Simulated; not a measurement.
# How long does CCSD(T) take for C2H8BN?

C2H8BN (SMILES BCCN) has 12 atoms, and is taken here as neutral and with spin multiplicity 1. A run at the CCSD(T)/def2-TZVPP level (236 basis functions) finished in 7.2 min, on 2 threads of an Arm Neoverse V2. Every run below took under ten minutes.

Neighbour distances include: C–N 1.45 Å, C–C 1.53 Å, B–C 1.55 Å, N–H 1.01 Å. Single points, run with an electronic-structure code. Hardware for each run: 2 threads of an Arm Neoverse V2.

| Method | Basis | Energy (hartree) | Correlation energy (hartree) | HOMO–LUMO gap (eV) | Dipole (D) | Wall time | Notes |
| --- | --- | --- | --- | --- | --- | --- | --- |
| BLYP-D4 | def2-TZVPP (236 functions) | −160.58477 | – | 3.01 | – | 2.5 s |  |
| revPBE-D4 | def2-TZVPP (236 functions) | −160.62801 | – | 3.05 | – | 2.4 s |  |
| B97M-V | def2-TZVPP (236 functions) | −160.65925 | – | 3.76 | – | 11 s |  |
| r²SCAN-D4 | def2-TZVPP (236 functions) | −160.55431 | – | 3.71 | 1.32 | 5.5 s | also forces |
| HSE06-D4 | def2-TZVPP (236 functions) | −160.44897 | – | 4.69 | – | 3.2 s |  |
| PBE0-D4 | def2-TZVPP (236 functions) | −160.45969 | – | 5.49 | – | 3.0 s |  |
| r²SCANh-D4 | def2-TZVPP (236 functions) | −160.54935 | – | 4.61 | – | 4.9 s |  |
| B2PLYP | def2-TZVPP (236 functions) | −160.50578 | – | – | – | 6.0 s | 4 frozen orbitals |
| MP2 | def2-QZVPP (468 functions) | −160.28155 | −0.71284 | – | – | 28 s | 4 frozen orbitals |
| RPA@PBE | def2-TZVPP (236 functions) | −160.66654 | −1.14262 | – | – | 7.0 s | 4 frozen orbitals |
| CCSD(T) | def2-TZVPP (236 functions) | −160.30193 | −0.74125 | – | – | 7.2 min | 4 frozen orbitals |

With matching settings and hardware, B2PLYP/def2-TZVPP took about 2.4 times as long as BLYP-D4/def2-TZVPP, RPA@PBE/def2-TZVPP about 2.8 times and CCSD(T)/def2-TZVPP about 170 times. No ratio to BLYP-D4/def2-TZVPP is drawn for r²SCAN-D4/def2-TZVPP or MP2/def2-QZVPP, since the runs differ in settings.

The CCSD(T)/def2-TZVPP run was launched with `dft run in.yaml --threads 2 --pin off --events-out ev --progress --plain --max-ram 4352MiB`.

Each time is the wall time of a single run on a host shared with other jobs, which makes it rough. The times of the program are those of a development build of December 2026. Unless noted, its times include a search for a lower state from other starts. Results belong to these settings; their convergence is not shown here.
